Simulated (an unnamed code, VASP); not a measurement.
# The cost of calculations on CaRu

The system is a crystal of composition CaRu. A run at the HSE06 level (2 atoms, 3×3×3 k mesh) finished in 95 s in VASP, with 1 MPI rank on an Intel Xeon Platinum 8375C (Ice Lake).

Cell: 2 atoms, space group Pm-3m, edges of 3.438 Å, angles of 90°, 20.32 Å³ per atom. Single point, run with VASP 6.6.1. Settings: plane waves to 400 eV with PAW (Ca_sv, Ru_pv); a 3×3×3 k mesh; no spin polarisation. HSE06 took 95 s with 1 MPI rank on an Intel Xeon Platinum 8375C (Ice Lake). Result: no gap, pressure −3.0 GPa.

The time of HSE06 includes a first step with PBE, which took 3.6 s.

Starting cell: 2 atoms, space group Pm-3m, edges of 3.424 Å, angles of 90°, 20.07 Å³ per atom. Relaxation of cell and atoms, run with the unnamed code. Further output: populations. Settings: plane waves to 420 eV with PAW; a 16×16×16 k mesh; spin-polarised; PBE. Result: relaxed volume 20.17 Å³/atom, no gap, net moment 0.73 μB.

Each step of the HSE06 run was launched with `mpirun -np 1 vasp_std > vasp.out`.

Each time is the wall time of a single run on a host shared with other jobs, which makes it rough. The unnamed code was a development build of December 2026. The 3×3×3 mesh is coarse, and a denser one would cost more. The results hold for the settings shown, and need not be converged.
